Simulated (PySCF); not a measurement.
# C6H12FOP: results and run times by method

C6H12FOP (SMILES COC1CPCCC1F) has 21 atoms, and is taken here as neutral and with spin multiplicity 1. An NMR calculation at the PBE0/pcSseg-1 level (220 basis functions) took 31 s in PySCF, on 1 thread of an Intel Xeon 6975P-C (Granite Rapids). Every run below took under a minute.

Neighbour distances include: C–P 1.86 Å, C–F 1.38 Å, C–O 1.40 Å, C–C 1.51 to 1.53 Å. NMR calculations, run with PySCF 2.14.0 (with in-house routines). Settings: pcSseg-1 (220 functions); density fitting. Hardware for each run: 1 thread of an Intel Xeon 6975P-C (Granite Rapids).

| Method | Mean C shielding (ppm) | Mean H shielding (ppm) | HOMO–LUMO gap (eV) | Wall time | Notes |
| --- | --- | --- | --- | --- | --- |
| KT3 | 129.7 | 28.59 | 5.82 | 44 s |  |
| PBE0 | 133.0 | 28.49 | 8.04 | 31 s | continuum solvent, methanol |

No ratio is drawn from the two times, since the runs differ in settings.

Times are wall-clock times, each measured once on a shared host, where other jobs can slow it. The results hold for the settings shown, and need not be converged.
